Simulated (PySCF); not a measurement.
# What PBE0 and B3LYP cost for C6H9OPSe

C6H9OPSe (SMILES C#CP1(=[Se])CCOCC1) has 18 atoms, and is taken here as neutral and with spin multiplicity 1. An NMR calculation at the B3LYP/pcSseg-1 level (229 basis functions) finished in 51 s in PySCF, on 1 thread of an Arm Neoverse V1. Every run below took under a minute.

Neighbour distances include: P–Se 2.10 Å, C–P 1.76 to 1.83 Å, C–O 1.40 Å, C–C 1.21 to 1.53 Å. NMR calculations, run with PySCF 2.14.0 (with in-house routines). Settings: pcSseg-1 (229 functions); density fitting. Hardware for each run: 1 thread of an Arm Neoverse V1.

| Method | Mean C shielding (ppm) | Mean H shielding (ppm) | HOMO–LUMO gap (eV) | Wall time | Notes |
| --- | --- | --- | --- | --- | --- |
| B3LYP | 114.4 | 28.47 | 5.08 | 51 s |  |
| PBE0 | 120.2 | 28.34 | 5.52 | 53 s | also field gradients |

No ratio is drawn from the two times, since the runs differ in settings.

Each time is the wall time of a single run on a shared host, where other jobs can slow it. Results belong to these settings; their convergence is not shown here.
